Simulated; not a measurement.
# What PBE and CCSD(T) cost for CH2FSi2

CH2FSi2 (SMILES F[SiH+]C#[SiH]) has 6 atoms, and is taken here with a charge of +1 and with spin multiplicity 1. A run at the CCSD(T)/def2-TZVPP level (174 basis functions) needed 33 s, on 2 threads of an Intel Xeon Platinum 8259CL (Cascade Lake). Every run below took under a minute.

Neighbour distances: Si–F 1.55 Å, Si–C 1.62 to 1.71 Å, Si–H 1.47 Å. Single points, run with an electronic-structure code. Settings: def2-TZVPP (174 functions). Hardware for each run: 2 threads of an Intel Xeon Platinum 8259CL (Cascade Lake).
- PBE-D4: 1.7 s; energy −717.41938 hartree
- r²SCAN-D4: 3.2 s; energy −717.73791 hartree
- B3LYP-D4: 2.6 s; energy −717.90357 hartree
- PBE0-D4: 2.4 s; energy −717.46575 hartree, HOMO–LUMO gap 4.97 eV
- ωB97M-V: 7.5 s; energy −717.77776 hartree
- CCSD(T) (12 frozen orbitals): 33 s; energy −716.72887 hartree, correlation energy −0.65373 hartree

On like hardware and at like settings, r²SCAN-D4 took about 1.9 times as long as PBE-D4, ωB97M-V about 4.4 times and CCSD(T) about 19 times.

The CCSD(T) run was launched with `dft run in.yaml --threads 2 --pin off --events-out ev --progress --plain --max-ram 4352MiB`.

Times are wall-clock times, each measured once on a shared host, where other jobs can slow it. The program was a development build of December 2026, and later builds may differ in speed. Unless noted, its times include a search for a lower state from other starts. The results hold for the settings shown, and need not be converged.
